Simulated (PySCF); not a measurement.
# Timings for C6H6NO2: OPBE and PBE0

C6H6NO2 (SMILES C=C(C#N)C(C)C(=O)[O-]) has 15 atoms, and is taken here with a charge of −1 and with spin multiplicity 1. A TDDFT calculation at the PBE0/def2-SVPD level (234 basis functions) took 48 s in PySCF, on 1 thread of an Arm Neoverse V1. Every run below took under a minute.

Neighbour distances: C–O 1.22 Å, C–N 1.15 Å, C–C 1.34 to 1.66 Å, C–H 1.07 to 1.09 Å. TDDFT calculations with polarisability, run with PySCF 2.14.0 (with in-house routines). Settings: def2-SVPD (234 functions); density fitting. Each one ran with 1 thread of an Arm Neoverse V1.
- OPBE (3 singlets and 5 triplets; Tamm–Dancoff): 59 s; lowest singlet excitation 2.63 eV, HOMO–LUMO gap 2.36 eV
- PBE0 (6 singlets and 2 triplets; also fields on a grid): 48 s; lowest singlet excitation 3.61 eV, HOMO–LUMO gap 4.39 eV

No ratio is drawn from the two times, since the runs differ in settings.

Each time is the wall time of a single run on a host shared with other jobs, which makes it rough. Results belong to these settings; their convergence is not shown here.
